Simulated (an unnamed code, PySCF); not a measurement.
# C4H4N2OS at 4 levels of theory: results, times and hardware

C4H4N2OS (SMILES CC(=O)c1ncsn1) has 12 atoms, and is taken here as neutral and with spin multiplicity 1. A run at the CCSD(T)/def2-SVP level (136 basis functions) finished in 28 s in the unnamed code, on 4 threads of an Arm Neoverse V1.

Neighbour distances include: N–S 1.67 Å, C–S 1.75 Å, C–O 1.22 Å, C–N 1.31 to 1.38 Å. Single points, computed with the unnamed code. Hardware for each run: 4 threads of an Arm Neoverse V1.
- MP2 (def2-TZVPP, 315 functions; 12 frozen orbitals): 9.3 s; energy −736.64213 hartree, correlation energy −1.43526 hartree
- CCSD(T) (def2-SVP, 136 functions; 12 frozen orbitals): 28 s; energy −735.91809 hartree, correlation energy −1.24789 hartree

No ratio is drawn from the two times, since the runs differ in settings.

Another geometry was used too. Neighbour distances include: N–S 1.61 Å, C–S 1.74 Å, C–O 1.20 Å, C–N 1.29 to 1.36 Å. TDDFT calculation with polarisability, computed with PySCF 2.14.0 (with in-house routines). Settings: def2-SVPD (202 functions); density fitting; PBE0 (6 singlets and 2 triplets). Result: lowest singlet excitation 3.57 eV, HOMO–LUMO gap 5.36 eV.

Neighbour distances include: N–S 1.61 Å, C–S 1.74 Å, C–O 1.20 Å, C–N 1.29 to 1.36 Å. Single point, run with the unnamed code. Settings: def2-SVP (136 functions); no search from other starts. r²SCAN-D4 took 1.9 s on 4 threads of an Arm Neoverse V1. Result: energy −737.14778 hartree.

The CCSD(T)/def2-SVP run was launched with `dft run input.yaml --threads 4 --pin off --max-ram 7830MiB --events-out events.jsonl --progress --plain --runs-dir runs`.

Each time is the wall time of a single run on a host shared with other jobs, which makes it rough. The times of the unnamed code are those of a development build of December 2026. Unless noted, its times include a search for a lower state from other starts. The results hold for the settings shown, and need not be converged.
